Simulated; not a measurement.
# Rb3Li2Mo4GaO16 at 2 levels of theory: results, times and hardware

The system is a periodic cell of composition Rb3Li2Mo4GaO16. A run at the r²SCAN level (52 atoms, 3×3×3 k mesh) took 2.1 min, on 4 threads of an Intel Xeon Platinum 8259CL (Cascade Lake). Every run below took under five minutes.

Starting cell: 52 atoms, space group I-42d, edges of 10.283 Å, angles of 109.5°, 109.5° and 109.3°, 16.10 Å³ per atom. Relaxation of the atoms, run with an electronic-structure code. Further output: populations, fields on a grid and field gradients. Settings: plane waves to 420 eV with PAW; a 3×3×3 k mesh; no spin polarisation. PBE took 3.5 min on 4 threads of an Intel Xeon Platinum 8259CL (Cascade Lake). Result: gap 3.98 eV.

Cell: 52 atoms, space group I-42d, edges of 10.283 Å, angles of 109.5°, 109.5° and 109.3°, 16.10 Å³ per atom. Single point with forces, stress, populations and field gradients, computed with an electronic-structure code. Settings: plane waves to 500 eV with PAW; a 3×3×3 k mesh; no spin polarisation. r²SCAN took 2.1 min on 4 threads of an Intel Xeon Platinum 8259CL (Cascade Lake). Result: gap 4.42 eV, pressure −1.8 GPa, largest force 0.495 eV/Å.

The r²SCAN run was launched with `dft run input.yaml --threads 4 --pin off --max-ram 8192MiB --backend cpu --events-out ev --progress --plain --runs-dir out`.

Each time is the wall time of a single run on a host shared with other jobs, which makes it rough. The program was a development build of December 2026, and later builds may differ in speed. Gaps are read on the k mesh, which can miss the band edges. Results belong to these settings; their convergence is not shown here.
